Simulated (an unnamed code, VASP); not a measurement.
# Si15Se at 2 levels of theory: results, times and hardware

The system is a supercell of composition Si15Se. A run at the HSE06 level (16 atoms, 2×2×2 k mesh) needed 20 min in VASP, with 1 MPI rank on an AMD EPYC (Zen 5).

Cell: 16 atoms, edges of 7.694 Å, angles of 60°, 20.13 Å³ per atom. Single point with forces and stress, run with VASP 6.6.1. Settings: plane waves to 400 eV with PAW (Se, Si); a 2×2×2 k mesh; no spin polarisation. HSE06 (PRECFOCK = Fast) took 20 min with 1 MPI rank on an AMD EPYC (Zen 5). Result: no gap, pressure 1.1 GPa, largest force 0.011 eV/Å.

The time of HSE06 includes a first step with PBE, which took 82 s.

Another structure of this composition, at the start: 16 atoms, edges of 7.735 Å, angles of 60°, 20.45 Å³ per atom. Relaxation of the atoms, run with the unnamed code. Further output: fields on a grid. Settings: plane waves to 420 eV with PAW; a 2×2×2 k mesh; no spin polarisation; PBE. Result: no gap.

Each step of the HSE06 run was launched with `mpirun -np 1 vasp_std > vasp.out`.

Each time is the wall time of a single run on a host shared with other jobs, which makes it rough. The unnamed code was a development build of December 2026. The 2×2×2 mesh is coarse, and a denser one would cost more. Results belong to these settings; their convergence is not shown here.
